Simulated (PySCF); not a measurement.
How long does BHandHLYP take for C7H6FNS?

C7H6FNS (SMILES Nc1cc(F)ccc(=S)c1) has 16 atoms, and is taken here as neutral and with spin multiplicity 1. An NMR calculation at the BHandHLYP/pcSseg-1 level (207 basis functions) needed 46 s in PySCF, on 1 thread of an Arm Neoverse V1. Every run below took under five minutes.

Neighbour distances include: C–S 1.67 Å, C–F 1.35 Å, C–N 1.36 Å, C–C 1.35 to 1.44 Å. NMR calculations, run with PySCF 2.14.0 (with in-house routines). Settings: pcSseg-1 (207 functions); density fitting. Hardware for each run: 1 thread of an Arm Neoverse V1.

Method     Mean C shielding (ppm)  Mean H shielding (ppm)  HOMO–LUMO gap (eV)  Wall time
BHandHLYP  29.7                    26.06                   5.00                46 s
CAM-B3LYP  27.0                    26.01                   5.46                59 s

Each time is the wall time of a single run on a shared host, where other jobs can slow it. The results hold for the settings shown, and need not be converged.
